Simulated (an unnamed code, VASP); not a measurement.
In3GaN4: results and run times by method

The system is a periodic cell of composition In3GaN4. A run at the HSE06 level (64 atoms, 1×1×1 k mesh) took 5.2 min in the unnamed code, on 7 threads of an Arm Neoverse V2.

Cell: 64 atoms, space group P1, edges of 9.725 Å, angles of 90°, 14.37 Å³ per atom. Single point with forces, populations and analysis of states, run with the unnamed code. Settings: plane waves to 420 eV with PAW; a 1×1×1 k mesh; no spin polarisation. HSE06 took 5.2 min on 7 threads of an Arm Neoverse V2. Result: gap 0.98 eV, largest force 0.139 eV/Å.

The cell is the same as above. Single point with forces and stress, computed with VASP 6.6.1. Settings: plane waves to 600 eV with PAW (Ga_d, In_d, N); a 1×1×1 shifted k mesh; no spin polarisation; PBEsol. Result: gap 2.40 eV, pressure 0.0 GPa, largest force 0.035 eV/Å.

The HSE06 run was launched with:
    dft run in.yaml --threads 7 --pin off --max-ram 13300MiB --runs-dir r --events-out ev --progress --plain

Each time is the wall time of a single run on a host shared with other jobs, which makes it rough. The times of the unnamed code are those of a development build of December 2026. Gaps are read on the k mesh, which can miss the band edges. The results hold for the settings shown, and need not be converged.
